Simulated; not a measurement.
What PBE and CCSDT(Q) cost for CH3S

CH3S has 5 atoms, and is taken here as neutral and with spin multiplicity 4, which need not be its ground state. A run at the CCSDT(Q)/cc-pVDZ level (47 basis functions) took 43 s, on 1 thread of an Arm Neoverse V1.

Neighbour distances: C–S 1.78 Å, C–H 1.09 to 1.10 Å. Single points, computed with an electronic-structure code. Each one ran with 1 thread of an Arm Neoverse V1.

Method    Basis                    Energy (hartree)  Correlation energy (hartree)  Dipole (D)  Wall time  Notes
LDA       cc-pVDZ (47 functions)   −436.07332        –                             –           0.81 s     unrestricted
PBE       cc-pVDZ (47 functions)   −437.61868        –                             –           1.7 s      unrestricted
r²SCAN    cc-pVDZ (47 functions)   −437.79508        –                             0.08        3.5 s      unrestricted; also forces
HF        cc-pVDZ (47 functions)   −436.91571        –                             –           0.36 s     unrestricted
B3LYP     cc-pVDZ (47 functions)   −437.86482        –                             –           1.7 s      unrestricted
BHLYP     cc-pVDZ (47 functions)   −437.81662        –                             –           1.6 s      unrestricted
PBE0      cc-pVDZ (47 functions)   −437.65841        –                             0.10        1.9 s      unrestricted; also forces
B2PLYP    cc-pVDZ (47 functions)   −437.65370        –                             –           1.9 s      6 frozen orbitals; unrestricted
MP2       def2-SVP (47 functions)  −436.99433        −0.24995                      –           1.1 s      6 frozen orbitals; restricted open-shell; also forces
RPA@PBE   cc-pVDZ (47 functions)   −437.33750        −0.44642                      –           3.0 s      6 frozen orbitals; unrestricted
CCSD(T)   cc-pVDZ (47 functions)   −437.20404        −0.28833                      –           6.0 s      6 frozen orbitals; unrestricted; also forces
CCSDT(Q)  cc-pVDZ (47 functions)   −437.20540        −0.28969                      –           43 s       6 frozen orbitals; unrestricted

No ratio to PBE/cc-pVDZ is drawn for the higher levels, because of different settings or searches for a lower state. CCSDT(Q)/cc-pVDZ lies 1.36 millihartree below CCSD(T)/cc-pVDZ.

The CCSDT(Q)/cc-pVDZ run was launched with:
    dft run in.yaml --threads 1 --pin off --events-out ev --progress --plain --max-ram 2393MiB

Times are wall-clock times, each measured once on a shared host, where other jobs can slow it. The times of the program are those of a development build of December 2026. Unless noted, its times include a search for a lower state from other starts. Results belong to these settings; their convergence is not shown here.
